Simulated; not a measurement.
# The cost of calculations on As4O6

As4O6 has 10 atoms, and is taken here with a charge of +1 and with spin multiplicity 4, which need not be its ground state. A run at the MP2/def2-SVP level (212 basis functions) finished in 22 s, on 4 threads of an Intel Xeon Platinum 8488C (Sapphire Rapids), building on an earlier run. Every run below took under a minute.

Neighbour distances: As–O 1.70 to 1.85 Å. Single points, computed with an electronic-structure code. Settings: def2-SVP (212 functions); unrestricted; no search from other starts; started from an earlier run. Each one ran with 4 threads of an Intel Xeon Platinum 8488C (Sapphire Rapids).

| Method | Energy (hartree) | Correlation energy (hartree) | Wall time | Notes |
| --- | --- | --- | --- | --- |
| PBE-D4 | −9391.39430 | – | 5.0 s |  |
| r²SCAN-D4 | −9392.91075 | – | 14 s |  |
| HF | −9384.20914 | – | 20 s |  |
| PBE0-D4 | −9391.57557 | – | 14 s |  |
| PBE-QIDH | −9390.00898 | – | 30 s | 42 frozen orbitals |
| MP2 | −9386.14327 | −1.93413 | 22 s | 42 frozen orbitals |

No ratio to PBE-D4 is drawn for the higher levels, because of a start from an earlier run.

The MP2 run was launched with `dft run in.yaml --threads 4 --pin off --events-out ev --progress --plain --max-ram 6963MiB`.

Each time is the wall time of a single run on a host shared with other jobs, which makes it rough. The times of the program are those of a development build of December 2026. Results belong to these settings; their convergence is not shown here.
